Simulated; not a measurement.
What PBE and CCSD(T) cost for CH4LiS

CH4LiS (SMILES CS.[Li+]) has 7 atoms, and is taken here with a charge of +1 and with spin multiplicity 1. A run at the CCSD(T)/def2-TZVPPD level (178 basis functions) took 24 s, on 2 threads of an Arm Neoverse V1. Every run below took under a minute.

Neighbour distances: C–S 1.81 Å, S–H 1.34 Å, C–H 1.09 Å. No bond of normal length joins Li and CH4S, which come within 4.62 Å. Single points, run with an electronic-structure code. Settings: def2-TZVPPD (178 functions). Each one ran with 2 threads of an Arm Neoverse V1.

Method     Energy (hartree)  Correlation energy (hartree)  HOMO–LUMO gap (eV)  Wall time  Notes
PBE-D4     −445.76717        –                             –                   2.1 s
r²SCAN-D4  −445.96605        –                             –                   3.7 s
B3LYP-D4   −446.05515        –                             –                   2.5 s
PBE0-D4    −445.81389        –                             3.64                2.3 s
ωB97M-V    −445.96094        –                             –                   8.0 s
CCSD(T)    −445.44867        −0.44872                      –                   24 s       6 frozen orbitals

At the same numerical settings on the same kind of machine, r²SCAN-D4 took about 1.8 times as long as PBE-D4, ωB97M-V about 3.8 times and CCSD(T) about 11 times.

The CCSD(T) run was launched with:
    dft run in.yaml --threads 2 --pin off --events-out ev --progress --plain --max-ram 5222MiB

Times are wall-clock times, each measured once on a shared host, where other jobs can slow it. The program was a development build of December 2026, and later builds may differ in speed. Unless noted, its times include a search for a lower state from other starts. Results belong to these settings; their convergence is not shown here.
